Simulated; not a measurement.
# What PBE and PBE0 cost for CuSn2

CuSn2 has 3 atoms, and is taken here with a charge of −1 and with spin multiplicity 3, which need not be its ground state. A run at the PBE0-D4/def2-TZVPD level (160 basis functions) took 26 s, on 4 threads of an Arm Neoverse V2. Every run below took under a minute.

Neighbour distances: Sn–Sn 2.71 Å, Cu–Sn 2.57 Å. Single points, run with an electronic-structure code. Settings: def2-TZVPD (160 functions); unrestricted; no search from other starts; core potential. Each one ran with 4 threads of an Arm Neoverse V2.
- PBE-D4 (started from an earlier run): 10 s; energy −2068.97612 hartree
- r²SCAN-D4 (started from an earlier run): 26 s; energy −2069.35759 hartree
- PBE0-D4: 26 s; energy −2068.97389 hartree

No ratio to PBE-D4 is drawn for r²SCAN-D4 or PBE0-D4, because of different settings or a start from an earlier run. The highest filled level lies above zero in at least one run, where the extra charge is then held only by the finite basis.

The PBE0-D4 run was launched with `dft run in.yaml --threads 4 --pin off --events-out ev --progress --plain --max-ram 3916MiB`.

Each time is the wall time of a single run on a host shared with other jobs, which makes it rough. The program was a development build of December 2026, and later builds may differ in speed. Results belong to these settings; their convergence is not shown here.
